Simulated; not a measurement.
# C5H7NO2 at 3 levels of theory: results, times and hardware

C5H7NO2 (SMILES COc1cnc(C)o1) has 15 atoms, and is taken here as neutral and with spin multiplicity 1. A run at the CCSD(T)/def2-SVP level (147 basis functions) needed 1.9 min, on 2 threads of an Intel Xeon at 2.5 GHz (Skylake/Cascade Lake).

Neighbour distances: C–O 1.33 to 1.42 Å, C–N 1.29 to 1.39 Å, C–C 1.37 to 1.48 Å, C–H 1.09 to 1.10 Å. Single points, computed with an electronic-structure code. Each one ran with 2 threads of an Intel Xeon at 2.5 GHz (Skylake/Cascade Lake).

| Method | Basis | Energy (hartree) | Correlation energy (hartree) | Wall time | Notes |
| --- | --- | --- | --- | --- | --- |
| MP2 | def2-TZVPP (346 functions) | −399.19118 | −1.47574 | 38 s | 8 frozen orbitals |
| CCSD(T) | def2-SVP (147 functions) | −398.54113 | −1.28498 | 1.9 min | 8 frozen orbitals |

No ratio is drawn from the two times, since the runs differ in settings.

Another geometry was used too. Neighbour distances: C–O 1.34 to 1.42 Å, C–N 1.29 to 1.37 Å, C–C 1.36 to 1.48 Å, C–H 1.07 to 1.09 Å. Single point, computed with an electronic-structure code. Settings: def2-SVP (147 functions); no search from other starts. r²SCAN-D4 took 6.0 s on 2 threads of an Intel Xeon at 2.5 GHz (Skylake/Cascade Lake). Result: energy −399.40272 hartree, HOMO–LUMO gap 4.85 eV.

The CCSD(T)/def2-SVP run was launched with `dft run input.yaml --threads 2 --pin off --max-ram 5220MiB --events-out events.jsonl --progress --plain --runs-dir runs`.

Times are wall-clock times, each measured once on a host shared with other jobs, which makes it rough. The times of the program are those of a development build of December 2026. Unless noted, its times include a search for a lower state from other starts. Results belong to these settings; their convergence is not shown here.
